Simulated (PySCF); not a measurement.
# What CAM-B3LYP and PBE0 cost for C4H7F4O

C4H7F4O (SMILES C[O+](C)C(F)C(F)(F)F) has 16 atoms, and is taken here with a charge of +1 and with spin multiplicity 1. A TDDFT calculation at the PBE0/def2-SVPD level (251 basis functions) took 71 s in PySCF, on 1 thread of an Arm Neoverse V1. Every run below took under five minutes.

Neighbour distances: C–F 1.32 to 1.34 Å, C–O 1.44 to 1.46 Å, C–C 1.57 Å, C–H 1.09 to 1.10 Å. TDDFT calculations with polarisability, run with PySCF 2.14.0 (with in-house routines). Settings: density fitting. Hardware for each run: 1 thread of an Arm Neoverse V1.

| Method | Basis | Lowest singlet excitation (eV) | HOMO–LUMO gap (eV) | Wall time | Notes |
| --- | --- | --- | --- | --- | --- |
| CAM-B3LYP | IGLO-II (240 functions) | 9.94 | 13.64 | 65 s | 6 singlets and 2 triplets; Tamm–Dancoff; also fields on a grid |
| PBE0 | def2-SVPD (251 functions) | 9.48 | 10.93 | 71 s | 6 singlets and 2 triplets |

No ratio is drawn from the two times, since the runs differ in settings.

Times are wall-clock times, each measured once on a shared host, where other jobs can slow it. The results hold for the settings shown, and need not be converged.
